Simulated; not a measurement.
# How long does B3LYP take for OsO2Cl4?

OsO2Cl4 has 7 atoms, and is taken here with a charge of −2 and with spin multiplicity 1. A geometry optimisation at the B3LYP-D4/def2-SVPD level (189 basis functions) took 2.4 min, on 1 thread of an Arm Neoverse V1. Every run below took under five minutes.

Neighbour distances at the start: Os–Cl 2.47 Å, Os–O 1.76 Å. Geometry optimisations, run with an electronic-structure code. Settings: def2-SVPD (189 functions); core potential. Hardware for each run: 1 thread of an Arm Neoverse V1.
- HF: 1.9 min; energy −2076.94685 hartree
- B3LYP-D4: 2.4 min; energy −2081.59138 hartree

No ratio is drawn from the two times, because of possibly different numbers of steps.

The B3LYP-D4 run was launched with `dft run input.yaml --threads 1 --pin off --max-ram 2560MiB --backend cpu --events-out ev --progress --plain --runs-dir out`.

Times are wall-clock times, each measured once on a shared host, where other jobs can slow it. The program was a development build of December 2026, and later builds may differ in speed. Unless noted, its times include a search for a lower state from other starts. The results hold for the settings shown, and need not be converged.
